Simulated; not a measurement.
# C6H8O at 3 levels of theory: results, times and hardware

C6H8O (SMILES C=CC1(C=C)CO1) has 15 atoms, and is taken here as neutral and with spin multiplicity 1. A run at the CCSD(T)/def2-SVP level (138 basis functions) finished in 57 s, on 2 threads of an Arm Neoverse V1.

Neighbour distances: C–O 1.42 Å, C–C 1.34 to 1.49 Å, C–H 1.09 to 1.10 Å. Single points, run with an electronic-structure code. Each one ran with 2 threads of an Arm Neoverse V1.

| Method | Basis | Energy (hartree) | Correlation energy (hartree) | Wall time | Notes |
| --- | --- | --- | --- | --- | --- |
| MP2 | def2-TZVPP (329 functions) | −307.95788 | −1.20721 | 22 s | 7 frozen orbitals |
| CCSD(T) | def2-SVP (138 functions) | −307.48815 | −1.08436 | 57 s | 7 frozen orbitals |

No ratio is drawn from the two times, since the runs differ in settings.

Another geometry was used too. Neighbour distances: C–O 1.39 to 1.41 Å, C–C 1.32 to 1.49 Å, C–H 1.08 to 1.09 Å. Single point, run with an electronic-structure code. Settings: def2-SVP (138 functions); no search from other starts. r²SCAN-D4 took 3.9 s on 2 threads of an Arm Neoverse V1. Result: energy −308.16936 hartree, HOMO–LUMO gap 5.35 eV.

The CCSD(T)/def2-SVP run was launched with `dft run input.yaml --threads 2 --pin off --max-ram 5220MiB --events-out events.jsonl --progress --plain --runs-dir runs`.

Times are wall-clock times, each measured once on a host shared with other jobs, which makes it rough. The program was a development build of December 2026, and later builds may differ in speed. Unless noted, its times include a search for a lower state from other starts. Results belong to these settings; their convergence is not shown here.
